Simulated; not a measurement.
YNiS3: results and run times by method

The system is a crystal of composition YNiS3. A run at the r²SCAN level (5 atoms, 8×8×8 k mesh) took 38 s, on 1 thread of an Intel Xeon Platinum 8488C (Sapphire Rapids). Every run below took under five minutes.

Starting cell: 5 atoms, space group Amm2, edges of 4.386, 4.422 and 4.422 Å, angles of 89.8°, 90° and 90°, 17.15 Å³ per atom. Relaxation of cell and atoms, computed with an electronic-structure code. Further output: populations. Settings: plane waves to 420 eV with PAW; a 3×3×3 k mesh; spin-polarised. PBE took 91 s on 1 thread of an Intel Xeon Platinum 8488C (Sapphire Rapids). Result: relaxed volume 18.50 Å³/atom, no gap.

Another cell: 5 atoms, space group Amm2, edges of 4.769, 4.454 and 4.454 Å, angles of 102°, 90° and 90°, 18.51 Å³ per atom. Single point with forces and stress, run with an electronic-structure code. Settings: plane waves to 500 eV with PAW; an 8×8×8 k mesh; no spin polarisation. r²SCAN took 38 s on 1 thread of an Intel Xeon Platinum 8488C (Sapphire Rapids). Result: no gap, pressure −0.7 GPa, largest force 0.110 eV/Å.

The r²SCAN run was launched with:
    dft run input.yaml --threads 1 --pin off --max-ram 2560MiB --backend cpu --events-out ev --progress --plain --runs-dir out

Each time is the wall time of a single run on a shared host, where other jobs can slow it. The program was a development build of December 2026, and later builds may differ in speed. The 3×3×3 mesh is coarse, and a denser one would cost more. Some runs may not have reached the lowest state. Results belong to these settings; their convergence is not shown here.
